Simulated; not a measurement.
# How long does B3LYP take for GeH3O2Cl?

GeH3O2Cl has 7 atoms, and is taken here as neutral and with spin multiplicity 1. A geometry optimisation at the B3LYP/def2-SVP level (93 basis functions) needed 34 s, on 2 threads of an Arm Neoverse V2.

Neighbour distances at the start: Ge–Cl 2.21 Å, Ge–O 1.82 Å, O–H 0.97 to 0.98 Å. No bond of normal length joins GeHOCl and H2O, which come within 2.34 Å. Geometry optimisation, run with an electronic-structure code. Settings: def2-SVP (93 functions). B3LYP took 34 s on 2 threads of an Arm Neoverse V2. Result: energy −2689.06651 hartree, dipole 5.05 D.

Neighbour distances at the start: Ge–Cl 2.29 Å, Ge–O 1.79 Å, O–H 0.98 to 0.99 Å. No bond of normal length joins GeHOCl and H2O, which come within 2.52 Å. Geometry optimisation, computed with an electronic-structure code. Settings: def2-SVP (93 functions). PBE-D4 took 12 s on 2 threads of an AMD EPYC 7R43 (Zen 3). Result: energy −2688.35983 hartree, dipole 2.63 D.

The B3LYP run was launched with `dft run input.yaml --threads 2 --pin off --max-ram 3072MiB --backend cpu --events-out ev --progress --plain --runs-dir out`.

Times are wall-clock times, each measured once on a host shared with other jobs, which makes it rough. The program was a development build of December 2026, and later builds may differ in speed. Unless noted, its times include a search for a lower state from other starts. Results belong to these settings; their convergence is not shown here.
